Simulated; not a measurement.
# The cost of calculations on SnH3OF

SnH3OF has 6 atoms, and is taken here with a charge of −1 and with spin multiplicity 2. A run at the MP2/def2-TZVP level (130 basis functions) needed 5.4 s, on 1 thread of an Intel Xeon Platinum 8488C (Sapphire Rapids). Every run below took under ten seconds.

Neighbour distances: Sn–F 1.99 Å, Sn–O 2.11 Å, Sn–H 1.77 to 1.88 Å, O–H 0.97 Å. Single points, run with an electronic-structure code. Settings: def2-TZVP (130 functions); unrestricted; core potential. Each one ran with 1 thread of an Intel Xeon Platinum 8488C (Sapphire Rapids).
- PBE: 2.8 s; energy −391.11516 hartree
- HF: 2.6 s; energy −389.49142 hartree
- B3LYP: 3.6 s; energy −391.37409 hartree
- MP2 (6 frozen orbitals): 5.4 s; energy −390.32157 hartree, correlation energy −0.83015 hartree

No ratio to PBE is drawn for B3LYP or MP2, because of searches for a lower state.

The MP2 run was launched with `dft run run.yaml --threads 1 --pin off --max-ram 3480MiB --events-out events.jsonl --progress --plain --runs-dir runs`.

Each time is the wall time of a single run on a shared host, where other jobs can slow it. The program was a development build of December 2026, and later builds may differ in speed. Unless noted, its times include a search for a lower state from other starts. Results belong to these settings; their convergence is not shown here.
